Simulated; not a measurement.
LiBH2S: results and run times by method

LiBH2S has 5 atoms, and is taken here as neutral and with spin multiplicity 1. A run at the CCSD(T)/def2-TZVPP level (120 basis functions) finished in 3.7 s, on 2 threads of an Arm Neoverse V2. Every run below took under ten seconds.

Neighbour distances include: B–S 1.74 Å, Li–S 2.16 Å, Li–B 2.18 Å, B–H 1.19 to 1.25 Å. Single points, run with an electronic-structure code. Settings: def2-TZVPP (120 functions). Each one ran with 2 threads of an Arm Neoverse V2.

Method     Energy (hartree)  Correlation energy (hartree)  HOMO–LUMO gap (eV)  Wall time  Notes
PBE-D4     −431.60613        –                             –                   0.95 s
r²SCAN-D4  −431.79553        –                             –                   1.9 s
B3LYP-D4   −431.88311        –                             –                   1.1 s
PBE0-D4    −431.65058        –                             5.27                0.85 s
ωB97M-V    −431.79772        –                             –                   3.7 s
CCSD(T)    −431.28420        −0.37483                      –                   3.7 s      6 frozen orbitals

With matching settings and hardware, ωB97M-V took about 2.0 times as long as r²SCAN-D4, and CCSD(T) about 2.0 times. No ratio to r²SCAN-D4 is drawn for PBE0-D4, because of a very short run.

The CCSD(T) run was launched with:
    dft run in.yaml --threads 2 --pin off --events-out ev --progress --plain --max-ram 4352MiB

Each time is the wall time of a single run on a host shared with other jobs, which makes it rough. The program was a development build of December 2026, and later builds may differ in speed. Unless noted, its times include a search for a lower state from other starts. Results belong to these settings; their convergence is not shown here.
